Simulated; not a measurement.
# What PBE and CCSD(T) cost for C6H12

C6H12 has 18 atoms, and is taken here with a charge of +1 and with spin multiplicity 2. A run at the CCSD(T)/def2-TZVPP level (354 basis functions) took 3.2 min, on one NVIDIA H100 GPU and 2 threads of an AMD EPYC 7R13 (Zen 3). Every run below took under five minutes.

Neighbour distances: C–C 1.33 to 1.53 Å, C–H 1.08 to 1.10 Å. Single points, run with an electronic-structure code. Settings: unrestricted. Hardware for each run: one NVIDIA H100 GPU and 2 threads of an AMD EPYC 7R13 (Zen 3).

| Method | Basis | Energy (hartree) | Correlation energy (hartree) | Wall time | Notes |
| --- | --- | --- | --- | --- | --- |
| PBE-D4 | def2-TZVPP (354 functions) | −235.27632 | – | 22 s |  |
| r²SCAN-D4 | def2-TZVPP (354 functions) | −235.45871 | – | 30 s |  |
| B3LYP-D4 | def2-TZVPP (354 functions) | −235.63532 | – | 24 s |  |
| PBE0-D4 | def2-TZVPP (354 functions) | −235.31757 | – | 21 s |  |
| ωB97M-V | def2-TZVPP (354 functions) | −235.46287 | – | 28 s |  |
| B2PLYP | def2-TZVPP (354 functions) | −235.36928 | – | 27 s | 6 frozen orbitals |
| MP2 | def2-QZVPP (702 functions) | −235.02765 | −1.03599 | 13 s | 6 frozen orbitals |
| CCSD(T) | def2-TZVPP (354 functions) | −235.06762 | −1.08707 | 3.2 min | 6 frozen orbitals |

No ratio to PBE-D4/def2-TZVPP is drawn for the higher levels, because of different settings or searches for a lower state. A busy host probably lengthened several of these runs.

The CCSD(T)/def2-TZVPP run was launched with `dft run in.yaml --threads 2 --pin off --events-out ev --progress --plain --max-ram 32768MiB --backend cuda --devices 0, --max-vram 18GiB`.

Each time is the wall time of a single run on a host shared with other jobs, which makes it rough. Other jobs may have used the GPU too. The times of the program are those of a development build of December 2026. Unless noted, its times include a search for a lower state from other starts. The results hold for the settings shown, and need not be converged.
